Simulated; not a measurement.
# C4H6BFSi at 2 levels of theory: results, times and hardware

C4H6BFSi (SMILES FC1=CC=C([SiH3])B1) has 13 atoms, and is taken here as neutral and with spin multiplicity 1. A run at the r²SCAN-D4/def2-SVP level (132 basis functions) needed 1.6 s, on 2 threads of an Intel Xeon 6975P-C (Granite Rapids). Every run below took under ten seconds.

Neighbour distances include: Si–C 1.87 Å, C–F 1.35 Å, C–C 1.34 to 1.48 Å, B–C 1.58 Å. Single points, run with an electronic-structure code. Hardware for each run: 2 threads of an Intel Xeon 6975P-C (Granite Rapids).
- r²SCAN-D4 (def2-SVP, 132 functions; no search from other starts): 1.6 s; energy −569.65878 hartree, HOMO–LUMO gap 1.63 eV
- HF (STO-3G, 45 functions): 0.22 s; energy −561.06266 hartree

No ratio is drawn from the two times, since the runs differ in settings.

The r²SCAN-D4/def2-SVP run was launched with `dft run input.yaml --threads 2 --pin off --max-ram 5220MiB --events-out events.jsonl --progress --plain --runs-dir runs`.

Each time is the wall time of a single run on a shared host, where other jobs can slow it. The program was a development build of December 2026, and later builds may differ in speed. Unless noted, its times include a search for a lower state from other starts. Results belong to these settings; their convergence is not shown here.
